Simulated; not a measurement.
# How long does CCSD(T) take for Mg3N2?

Mg3N2 has 5 atoms, and is taken here with a charge of −1 and with spin multiplicity 4, which need not be its ground state. A run at the CCSD(T)/def2-SVPD level (103 basis functions) needed 59 s, on 4 threads of an Arm Neoverse V1, building on an earlier run. Every run below took under five minutes.

Neighbour distances: Mg–Mg 3.02 Å, Mg–N 2.03 to 2.39 Å, N–N 1.23 Å. Single points, run with an electronic-structure code. Settings: unrestricted; no search from other starts; started from an earlier run. Hardware for each run: 4 threads of an Arm Neoverse V1.

| Method | Basis | Energy (hartree) | Correlation energy (hartree) | Wall time | Notes |
| --- | --- | --- | --- | --- | --- |
| LDA | def2-TZVPD (179 functions) | −706.09779 | – | 1.8 s |  |
| PBE-D4 | def2-TZVPD (179 functions) | −709.31175 | – | 3.8 s |  |
| B97M-V | def2-TZVPD (179 functions) | −709.63117 | – | 15 s |  |
| r²SCAN-D4 | def2-TZVPD (179 functions) | −709.65626 | – | 10 s |  |
| HF | def2-TZVPD (179 functions) | −707.76032 | – | 6.5 s |  |
| HSE06-D4 | def2-TZVPD (179 functions) | −709.32825 | – | 5.5 s |  |
| LC-ωPBE | def2-TZVPD (179 functions) | −709.45705 | – | 7.5 s |  |
| PBE0-D4 | def2-TZVPD (179 functions) | −709.34954 | – | 7.0 s |  |
| MP2 | def2-TZVPD (179 functions) | −708.71059 | −0.95025 | 4.2 s | 5 frozen orbitals |
| RPA@PBE | def2-TZVPD (179 functions) | −709.22807 | −1.53605 | 8.0 s | 5 frozen orbitals |
| CCSD(T) | def2-SVPD (103 functions) | −707.90279 | −0.47814 | 59 s | 5 frozen orbitals |

No ratio to PBE-D4/def2-TZVPD is drawn for the higher levels, because of different settings or a start from an earlier run. The highest filled level lies above zero in at least one run, where the extra charge is then held only by the finite basis. ⟨S²⟩ of the unrestricted determinant reaches 4.36, against 3.75 for a pure spin state.

The CCSD(T)/def2-SVPD run was launched with `dft run in.yaml --threads 4 --pin off --events-out ev --progress --plain --max-ram 3916MiB`.

Each time is the wall time of a single run on a shared host, where other jobs can slow it. The times of the program are those of a development build of December 2026. The results hold for the settings shown, and need not be converged.
